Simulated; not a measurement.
# Timings for Ru2Al2: PBE, RPA@PBE and more

Ru2Al2 has 4 atoms, and is taken here as neutral and with spin multiplicity 5, which need not be its ground state. A run at the RPA@PBE/def2-TZVP level (154 basis functions) took 6.5 s, on 4 threads of an Arm Neoverse V1, building on an earlier run. Every run below took under five minutes.

Neighbour distances: Ru–Ru 2.30 Å, Ru–Al 2.38 to 2.52 Å, Al–Al 2.60 Å. Single points, computed with an electronic-structure code. Settings: def2-TZVP (154 functions); unrestricted; no search from other starts; core potential; started from an earlier run. Each one ran with 4 threads of an Arm Neoverse V1.

| Method | Energy (hartree) | Correlation energy (hartree) | Wall time | Notes |
| --- | --- | --- | --- | --- |
| BLYP-D4 | −674.66051 | – | 4.4 s |  |
| PBE-D4 | −674.47774 | – | 4.2 s |  |
| r²SCAN-D4 | −674.69162 | – | 26 s |  |
| HF | −672.02271 | – | 8.5 s |  |
| PBE0-D4 | −674.39411 | – | 14 s |  |
| ωB97M-V | −674.39724 | – | 63 s |  |
| ωB97X-V | −674.41088 | – | 49 s |  |
| MP2 | −673.03354 | −1.01083 | 13 s | 10 frozen orbitals |
| RPA@PBE | −673.47103 | −1.64534 | 6.5 s | 10 frozen orbitals |

No ratio to PBE-D4 is drawn for the higher levels, because of a start from an earlier run. ⟨S²⟩ of the unrestricted determinant reaches 7.93, against 6.00 for a pure spin state.

The RPA@PBE run was launched with `dft run in.yaml --threads 4 --pin off --events-out ev --progress --plain --max-ram 3916MiB`.

Times are wall-clock times, each measured once on a host shared with other jobs, which makes it rough. The times of the program are those of a development build of December 2026. Results belong to these settings; their convergence is not shown here.
